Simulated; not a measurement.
What r²SCAN and LC-ωPBE cost for C2H9InOS

C2H9InOS has 14 atoms, and is taken here with a charge of −1 and with spin multiplicity 2. A run at the LC-ωPBE/ANO-RCC-VTZP level (318 basis functions) needed 41 s, on 4 threads of an Intel Xeon Platinum 8259CL (Cascade Lake). Every run below took under five minutes.

Neighbour distances include: In–S 2.47 Å, In–O 2.45 Å, In–C 2.14 to 2.15 Å, S–H 1.34 Å. Single point, run with an electronic-structure code. Settings: ANO-RCC-VTZP (318 functions); unrestricted. r²SCAN-D3(BJ) took 77 s on 4 threads of an Intel Xeon Platinum 8259CL (Cascade Lake). Result: energy −6437.16413 hartree.

Another geometry was used too. Neighbour distances include: In–S 2.51 Å, In–O 2.51 Å, In–C 2.10 to 2.23 Å, S–H 1.36 Å. The geometry need not be a minimum. Single point, computed with an electronic-structure code. Settings: ANO-RCC-VTZP (318 functions); unrestricted; scalar-relativistic. LC-ωPBE took 41 s on 4 threads of an Intel Xeon Platinum 8259CL (Cascade Lake). Result: energy −6436.60657 hartree.

The LC-ωPBE run was launched with:
    dft run in.yaml --threads 4 --pin off --events-out ev --progress --plain --max-ram 11315MiB

Times are wall-clock times, each measured once on a shared host, where other jobs can slow it. The program was a development build of December 2026, and later builds may differ in speed. Unless noted, its times include a search for a lower state from other starts. Results belong to these settings; their convergence is not shown here.
